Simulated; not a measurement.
# CHBNSe at 2 levels of theory: results, times and hardware

CHBNSe (SMILES [BH]N=C=[Se]) has 5 atoms, and is taken here as neutral and with spin multiplicity 2. A run at the r²SCAN-D4/def2-SVP level (79 basis functions) needed 7.2 s, on 1 thread of an Intel Xeon at 2.5 GHz (Skylake/Cascade Lake). Every run below took under ten seconds.

Neighbour distances: C–Se 1.72 Å, C–N 1.26 Å, B–N 1.27 Å, B–H 1.14 Å. Single points, run with an electronic-structure code. Settings: unrestricted. Each run used 1 thread of an Intel Xeon at 2.5 GHz (Skylake/Cascade Lake).
- r²SCAN-D4 (def2-SVP, 79 functions; no search from other starts): 7.2 s; energy −2519.34685 hartree
- HF (STO-3G, 34 functions): 4.8 s; energy −2489.58158 hartree

No cost ratio is given, since the runs differ in settings. ⟨S²⟩ of the unrestricted determinant reaches 1.33, against 0.75 for a pure spin state.

The r²SCAN-D4/def2-SVP run was launched with `dft run input.yaml --threads 1 --pin off --max-ram 2610MiB --events-out events.jsonl --progress --plain --runs-dir runs`.

Times are wall-clock times, each measured once on a shared host, where other jobs can slow it. The program was a development build of December 2026, and later builds may differ in speed. Unless noted, its times include a search for a lower state from other starts. Results belong to these settings; their convergence is not shown here.
